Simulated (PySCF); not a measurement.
# Timings for Si3NH9O: PBE, B3LYP and more

Si3NH9O (SMILES N[SiH2][SiH2]O[SiH3]) has 14 atoms, and is taken here as neutral and with spin multiplicity 1. An NMR calculation at the B3LYP/pcSseg-1 level (151 basis functions) finished in 14 s in PySCF, on 1 thread of an Arm Neoverse V1.

Neighbour distances include: Si–Si 2.34 Å, Si–O 1.66 to 1.67 Å, Si–N 1.74 Å, Si–H 1.49 to 1.50 Å. NMR calculations, run with PySCF 2.14.0 (with in-house routines). Settings: pcSseg-1 (151 functions); density fitting.

| Method | Mean H shielding (ppm) | HOMO–LUMO gap (eV) | Wall time | Hardware |
| --- | --- | --- | --- | --- |
| KT3 | 27.57 | 4.66 | 20 s | 1 thread, Arm Neoverse V1 |
| PBE | 27.25 | 4.57 | 19 s | 1 thread, Arm Neoverse V1 |
| B3LYP | 27.65 | 6.39 | 14 s | 1 thread, Arm Neoverse V1 |
| PBE0 | 27.46 | 6.78 | 9.9 s | 1 thread, Arm Neoverse V2 |

On like hardware and at like settings, B3LYP took about 0.73 times as long as PBE. A ratio under one can come from fewer iterations or a quieter host. No ratio to PBE is drawn for PBE0, since the runs differ in hardware.

Each time is the wall time of a single run on a shared host, where other jobs can slow it. The results hold for the settings shown, and need not be converged.
